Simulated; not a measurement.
# What PBE and HSE06 cost for Al47SiN48H

The system is a supercell of composition Al47SiN48H with a charge of +1 per cell. A run at the HSE06 level (97 atoms, 1×1×1 shifted k mesh) took 27 s, on one NVIDIA GB200 GPU and 8 threads of an Arm Neoverse V2. Every run below took under five minutes.

Cell: 97 atoms, edges of 9.341, 10.787 and 9.967 Å, angles of 90°, 10.35 Å³ per atom. Single points with forces, populations and analysis of states, run with an electronic-structure code. Settings: a 1×1×1 shifted k mesh; spin-polarised; symmetry off.
- LDA (plane waves to 420 eV with PAW): 15 s on one NVIDIA H100 GPU and 4 threads of an AMD EPYC 7R13 (Zen 3); gap 0.99 eV, largest force 0.064 eV/Å, net moment 1.00 μB
- PBE (plane waves to 420 eV with PAW): 14 s on one NVIDIA H100 GPU and 4 threads of an AMD EPYC 7R13 (Zen 3); gap 1.21 eV, largest force 0.060 eV/Å, net moment 1.00 μB
- r²SCAN (plane waves to 500 eV with PAW): 17 s on one NVIDIA H100 GPU and 4 threads of an AMD EPYC 7R13 (Zen 3); gap 1.90 eV, largest force 0.080 eV/Å, net moment 1.00 μB
- HSE06 (plane waves to 420 eV with PAW): 27 s on one NVIDIA GB200 GPU and 8 threads of an Arm Neoverse V2; gap 2.63 eV, largest force 0.156 eV/Å, net moment 1.00 μB
- PBE0 (plane waves to 420 eV with PAW): 77 s on one NVIDIA H100 GPU and 4 threads of an AMD EPYC 7R13 (Zen 3); gap 3.40 eV, largest force 0.166 eV/Å, net moment 1.00 μB

No ratio to PBE is drawn for r²SCAN, HSE06 or PBE0, because of different hardware or settings or searches for a lower state. The gap is 1.42 eV wider with HSE06 than with PBE.

The HSE06 run was launched with `dft run in.yaml --threads 8 --pin off --max-ram 118750MiB --runs-dir r --events-out ev --progress --plain --backend cuda --devices 0, --max-vram 170GiB`.

Times are wall-clock times, each measured once on a shared host, where other jobs can slow it. Other jobs may have used the GPU too. The program was a development build of December 2026, and later builds may differ in speed. With spin, its times can include a search for a lower state. Gaps lie between the cell's highest filled and lowest empty level on the k mesh. Results belong to these settings; their convergence is not shown here.
